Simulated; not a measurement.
# C2H3ClF: results and run times by method

C2H3ClF has 7 atoms, and is taken here as neutral and with spin multiplicity 2. A run at the B3LYP/def2-SVP level (75 basis functions) took 3.3 s, on 1 thread of an Arm Neoverse V1. Every run below took under ten seconds.

Neighbour distances: C–Cl 1.84 Å, C–F 1.33 Å, C–C 1.46 Å, C–H 1.09 to 1.10 Å. Single points, run with an electronic-structure code. Settings: def2-SVP (75 functions); unrestricted. Each run used 1 thread of an Arm Neoverse V1.
- PBE: 2.3 s; energy −637.32353 hartree
- B3LYP: 3.3 s; energy −637.72489 hartree

No ratio is drawn from the two times, because of searches for a lower state.

The B3LYP run was launched with `dft run in.yaml --threads 1 --pin off --max-ram 3480MiB --events-out events.jsonl --progress --plain --runs-dir runs`.

Times are wall-clock times, each measured once on a shared host, where other jobs can slow it. The program was a development build of December 2026, and later builds may differ in speed. Unless noted, its times include a search for a lower state from other starts. The results hold for the settings shown, and need not be converged.
